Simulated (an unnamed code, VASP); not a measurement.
# Timings for La3B18: r²SCAN

The system is a slab of composition La3B18. A relaxation of the atoms at the r²SCAN level (21 atoms, 8×8×1 k mesh) needed 3.4 min in the unnamed code, on 4 threads of an Arm Neoverse V2.

Starting cell: 21 atoms, edges of 4.153, 4.153 and 26.212 Å, angles of 90°. Relaxation of the atoms, computed with the unnamed code. Further output: fields on a grid. Settings: plane waves to 500 eV with PAW; an 8×8×1 k mesh; no spin polarisation. r²SCAN took 3.4 min on 4 threads of an Arm Neoverse V2. Result: no gap.

Another structure of this composition: 21 atoms, edges of 4.157, 4.157 and 23.650 Å, angles of 90°. Single point with forces, stress and fields on a grid, computed with VASP 6.6.1. Settings: plane waves to 420 eV with PAW (B, La); a 5×5×1 k mesh; no spin polarisation. PBE-D4 result: no gap, largest force 3.636 eV/Å.

The forces show that the atoms are well away from equilibrium.

The r²SCAN run was launched with `dft run input.yaml --threads 4 --pin off --max-ram 10240MiB --backend cpu --events-out ev --progress --plain --runs-dir out`.

Each time is the wall time of a single run on a shared host, where other jobs can slow it. The unnamed code was a development build of December 2026, and later builds may differ in speed. Results belong to these settings; their convergence is not shown here.
